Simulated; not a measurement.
# How long does r²SCAN take for Pt5ZnP?

The system is a crystal of composition Pt5ZnP. A relaxation of cell and atoms at the r²SCAN level (7 atoms, 10×10×6 k mesh) finished in 6.0 min, on 1 thread of an Arm Neoverse V1. Every run below took under ten minutes.

Starting cell: 7 atoms, space group P4/mmm, edges of 3.892, 3.892 and 6.944 Å, angles of 90°, 15.03 Å³ per atom. Relaxations of cell and atoms, run with an electronic-structure code. Settings: no spin polarisation. Each one ran with 1 thread of an Arm Neoverse V1.

| Method | Basis | k mesh | Relaxed volume (Å³/atom) | Gap (eV) | Wall time |
| --- | --- | --- | --- | --- | --- |
| PBE | PAW, 420 eV | 4×4×4 | 15.33 | none | 43 s |
| r²SCAN | PAW, 500 eV | 10×10×6 | 15.00 | none | 6.0 min |

No ratio is drawn from the two times, since the runs differ in settings.

The r²SCAN run was launched with `dft run input.yaml --threads 1 --pin off --max-ram 2560MiB --backend cpu --events-out ev --progress --plain --runs-dir out`.

Each time is the wall time of a single run on a host shared with other jobs, which makes it rough. The program was a development build of December 2026, and later builds may differ in speed. The results hold for the settings shown, and need not be converged.
